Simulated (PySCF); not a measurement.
The cost of calculations on C8H16O

C8H16O (SMILES CCC1CCCOCC1) has 25 atoms, and is taken here as neutral and with spin multiplicity 1. A run at the PBE0/6-31+G* level (194 basis functions) took 15 s in PySCF, on 1 thread of an Arm Neoverse V2.

Neighbour distances: C–O 1.41 Å, C–C 1.52 to 1.54 Å, C–H 1.09 to 1.10 Å. Single point, computed with PySCF 2.14.0 (with in-house routines). Settings: 6-31+G* (194 functions); density fitting. PBE0 took 15 s on 1 thread of an Arm Neoverse V2. Result: energy −389.24139 hartree, HOMO–LUMO gap 7.46 eV, dipole 1.40 D.

The geometry is the same as above. NMR calculation, run with PySCF 2.14.0 (with in-house routines). Settings: 6-31G* (158 functions); density fitting. KT3 took 35 s on 1 thread of an Arm Neoverse V2. Result: mean C shielding 151.7 ppm, mean H shielding 30.44 ppm, HOMO–LUMO gap 7.06 eV.

Times are wall-clock times, each measured once on a host shared with other jobs, which makes it rough. The results hold for the settings shown, and need not be converged.
